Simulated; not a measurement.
# CFSi2: results and run times by method

CFSi2 (SMILES F[Si+]=C=[Si]) has 4 atoms, and is taken here with a charge of +1 and with spin multiplicity 3, which need not be its ground state. A run at the CCSD(T)/def2-TZVPP level (146 basis functions) finished in 79 s, on 2 threads of an Arm Neoverse V1. Every run below took under five minutes.

Neighbour distances: Si–F 1.56 Å, Si–C 1.74 to 1.76 Å. Single points, computed with an electronic-structure code. Settings: unrestricted. Hardware for each run: 2 threads of an Arm Neoverse V1.

| Method | Basis | Energy (hartree) | Correlation energy (hartree) | Wall time | Notes |
| --- | --- | --- | --- | --- | --- |
| PBE0 | def2-TZVPD (163 functions) | −716.21119 | – | 22 s | also forces |
| CCSD(T) | def2-TZVPP (146 functions) | −715.46781 | −0.56994 | 79 s | 12 frozen orbitals |

No ratio is drawn from the two times, since the runs differ in settings.

Another geometry was used too. Neighbour distances: Si–F 1.58 Å, Si–C 1.76 to 1.80 Å. Single point, computed with an electronic-structure code. Settings: def2-SVP (64 functions); unrestricted; no search from other starts. r²SCAN-D4 took 2.9 s on 2 threads of an Arm Neoverse V1. Result: energy −716.10298 hartree.

The CCSD(T)/def2-TZVPP run was launched with `dft run input.yaml --threads 2 --pin off --max-ram 4350MiB --events-out events.jsonl --progress --plain --runs-dir runs`.

Times are wall-clock times, each measured once on a host shared with other jobs, which makes it rough. The times of the program are those of a development build of December 2026. Unless noted, its times include a search for a lower state from other starts. Results belong to these settings; their convergence is not shown here.
